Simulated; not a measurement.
How long does HSE06 take for Hf7O16?

The system is a supercell of composition Hf7O16 with a charge of −3 per cell. A run at the HSE06 level (23 atoms, 1×1×1 shifted k mesh) needed 30 s, on one NVIDIA H100 GPU and 2 threads of an AMD EPYC 7R13 (Zen 3), building on an earlier run. Every run below took under a minute.

Cell: 23 atoms, edges of 7.192, 7.352 and 7.330 Å, angles of 58.7°, 60.8° and 60.5°, 11.91 Å³ per atom. Single points with forces, computed with an electronic-structure code. Settings: a 1×1×1 shifted k mesh; spin-polarised; total moment held. Each run used one NVIDIA H100 GPU and 2 threads of an AMD EPYC 7R13 (Zen 3).

Method  Basis                         Gap (eV)  Largest force (eV/Å)  Net moment (μB)  Wall time  Notes
PBE     PAW (an earlier set), 550 eV  0.18      0.026                 1.00             3.5 s
r²SCAN  PAW (an earlier set), 500 eV  0.39      0.775                 1.00             5.0 s
HSE06   PAW (an earlier set), 420 eV  1.47      1.585                 1.00             30 s       started from an earlier run; also populations, field gradients and analysis of states

No ratio to PBE is drawn for r²SCAN or HSE06, since the runs differ in settings.

Times are wall-clock times, each measured once on a host shared with other jobs, which makes it rough. Other jobs may have used the GPU too. The program was a development build of December 2026, and later builds may differ in speed. With spin, its times can include a search for a lower state. Gaps lie between the cell's highest filled and lowest empty level on the k mesh. The 1×1×1 mesh is coarse, and a denser one would cost more. Results belong to these settings; their convergence is not shown here.
